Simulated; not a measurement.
# C2H2FK at 2 levels of theory: results, times and hardware

C2H2FK has 6 atoms, and is taken here as neutral and with spin multiplicity 1. A run at the r²SCAN-D4/def2-SVP level (76 basis functions) needed 5.4 s, on 1 thread of an AMD EPYC (Zen 3). Every run below took under ten seconds.

Neighbour distances: K–C 2.60 to 3.44 Å, C–F 1.40 Å, C–C 1.30 Å, C–H 1.08 to 1.09 Å. Single points, computed with an electronic-structure code. Each run used 1 thread of an AMD EPYC (Zen 3).
- r²SCAN-D4 (def2-SVP, 76 functions; no search from other starts): 5.4 s; energy −776.77819 hartree
- HF (STO-3G, 30 functions): 0.74 s; energy −766.99343 hartree

No cost ratio is given, since the runs differ in settings.

The r²SCAN-D4/def2-SVP run was launched with `dft run input.yaml --threads 1 --pin off --max-ram 2610MiB --events-out events.jsonl --progress --plain --runs-dir runs`.

Each time is the wall time of a single run on a shared host, where other jobs can slow it. The program was a development build of December 2026, and later builds may differ in speed. Unless noted, its times include a search for a lower state from other starts. Results belong to these settings; their convergence is not shown here.
